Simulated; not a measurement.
# CHGaO at 13 levels of theory: results, times and hardware

CHGaO has 4 atoms, and is taken here with a charge of +1 and with spin multiplicity 2. A run at the CCSDT(Q)/cc-pVDZ level (60 basis functions) needed 8.9 min, on 1 thread of an Arm Neoverse N1.

Neighbour distances: Ga–O 1.65 Å, Ga–C 1.94 Å, C–H 1.11 Å. Single points, computed with an electronic-structure code. Settings: cc-pVDZ (60 functions). Hardware for each run: 1 thread of an Arm Neoverse N1.

| Method | Energy (hartree) | Correlation energy (hartree) | Wall time | Notes |
| --- | --- | --- | --- | --- |
| BLYP | −2038.28562 | – | 32 s | unrestricted |
| PBE | −2037.80980 | – | 32 s | unrestricted |
| r²SCAN | −2038.15994 | – | 1.7 min | unrestricted |
| HF | −2036.10082 | – | 20 s | unrestricted |
| B3LYP | −2038.27079 | – | 39 s | unrestricted |
| PBE0 | −2037.84421 | – | 24 s | unrestricted |
| ωB97M-V | −2038.07918 | – | 1.8 min | unrestricted |
| B2PLYP | −2037.70423 | – | 33 s | 16 frozen orbitals; unrestricted |
| MP2 | −2036.33474 | −0.28158 | 21 s | 16 frozen orbitals; restricted open-shell |
| RPA@PBE | −2036.54006 | −0.55381 | 51 s | 16 frozen orbitals; unrestricted |
| MRCISD+Q(9,9) | −2036.39944 | – | 1.7 min | frozen core; restricted open-shell |
| CCSD(T) | −2036.40017 | −0.29934 | 2.1 min | 16 frozen orbitals; unrestricted |
| CCSDT(Q) | −2036.40428 | −0.30345 | 8.9 min | 16 frozen orbitals; unrestricted |

No ratio to PBE is drawn for the higher levels, because of different settings or searches for a lower state. ⟨S²⟩ of the unrestricted determinant reaches 1.77, against 0.75 for a pure spin state. CCSDT(Q) lies 4.11 millihartree below CCSD(T).

The CCSDT(Q) run was launched with `dft run in.yaml --threads 1 --pin off --events-out ev --progress --plain --max-ram 2393MiB`.

Each time is the wall time of a single run on a host shared with other jobs, which makes it rough. The program was a development build of December 2026, and later builds may differ in speed. Unless noted, its times include a search for a lower state from other starts. Results belong to these settings; their convergence is not shown here.
